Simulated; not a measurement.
# Timings for ZnGa48N48: PBE, HSE06 and more

The system is a supercell of composition ZnGa48N48. A run at the HSE06 level (97 atoms, 1×1×1 shifted k mesh) finished in 48 s, on one NVIDIA H100 GPU and 4 threads of an AMD EPYC 7R13 (Zen 3), building on an earlier run. Every run below took under a minute.

Cell: 97 atoms, edges of 11.150, 11.150 and 10.487 Å, angles of 90°, 90° and 120°, 11.64 Å³ per atom. Single points with forces, run with an electronic-structure code. Settings: no spin polarisation. Hardware for each run: one NVIDIA H100 GPU and 4 threads of an AMD EPYC 7R13 (Zen 3).

| Method | Basis | k mesh | Gap (eV) | Largest force (eV/Å) | Wall time | Notes |
| --- | --- | --- | --- | --- | --- | --- |
| PBE | PAW (an earlier set), 420 eV | 2×2×2 shifted | 0.88 | 0.097 | 18 s | started from an earlier run; also populations and analysis of states |
| r²SCAN | PAW (an earlier set), 500 eV | 1×1×1 shifted | 1.50 | 0.186 | 9.8 s |  |
| HSE06 | PAW (an earlier set), 420 eV | 1×1×1 shifted | 2.07 | 0.253 | 48 s | started from an earlier run; also populations and analysis of states |

No ratio to PBE is drawn for r²SCAN or HSE06, since the runs differ in settings.

Each time is the wall time of a single run on a shared host, where other jobs can slow it. Other jobs may have used the GPU too. The program was a development build of December 2026, and later builds may differ in speed. Gaps lie between the cell's highest filled and lowest empty level on the k mesh. The results hold for the settings shown, and need not be converged.
